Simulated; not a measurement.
CH6InSi2: results and run times by method

CH6InSi2 has 10 atoms, and is taken here with a charge of +1 and with spin multiplicity 1. A run at the r²SCAN-D4/def2-SVP level (106 basis functions) finished in 2.8 s, on 2 threads of an Intel Xeon Platinum 8259CL (Cascade Lake).

Neighbour distances: In–Si 3.01 to 3.09 Å, Si–C 1.92 Å, Si–H 1.49 Å, C–H 1.09 Å. Single points, run with an electronic-structure code. Each run used 2 threads of an Intel Xeon Platinum 8259CL (Cascade Lake).

Method     Basis                     Energy (hartree)  HOMO–LUMO gap (eV)  Wall time  Notes
r²SCAN-D4  def2-SVP (106 functions)  −810.26800        1.44                2.8 s      no search from other starts; core potential
HF         STO-3G (56 functions)     −6294.72937       –                   1.1 s

No cost ratio is given, since the runs differ in settings.

The r²SCAN-D4/def2-SVP run was launched with:
    dft run input.yaml --threads 2 --pin off --max-ram 4350MiB --events-out events.jsonl --progress --plain --runs-dir runs

Each time is the wall time of a single run on a shared host, where other jobs can slow it. The program was a development build of December 2026, and later builds may differ in speed. Unless noted, its times include a search for a lower state from other starts. The results hold for the settings shown, and need not be converged.
